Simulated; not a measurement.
# CH2AlInO: results and run times by method

CH2AlInO has 6 atoms, and is taken here with a charge of +1 and with spin multiplicity 2. A run at the r²SCAN-D4/def2-SVP level (82 basis functions) took 6.6 s, on 1 thread of an Arm Neoverse V1. Every run below took under ten seconds.

Neighbour distances include: In–O 2.55 Å, In–C 2.60 Å, Al–O 1.95 Å, Al–C 2.01 Å. No bond of normal length joins CAlInO, H and H, which come within 0.87 Å. Single points, run with an electronic-structure code. Settings: unrestricted. Each run used 1 thread of an Arm Neoverse V1.

| Method | Basis | Energy (hartree) | Wall time | Notes |
| --- | --- | --- | --- | --- |
| r²SCAN-D4 | def2-SVP (82 functions) | −546.56428 | 6.6 s | no search from other starts; core potential |
| HF | STO-3G (48 functions) | −6034.03095 | 3.3 s |  |

No ratio is drawn from the two times, since the runs differ in settings.

The r²SCAN-D4/def2-SVP run was launched with `dft run input.yaml --threads 1 --pin off --max-ram 2610MiB --events-out events.jsonl --progress --plain --runs-dir runs`.

Times are wall-clock times, each measured once on a host shared with other jobs, which makes it rough. The program was a development build of December 2026, and later builds may differ in speed. Unless noted, its times include a search for a lower state from other starts. Results belong to these settings; their convergence is not shown here.
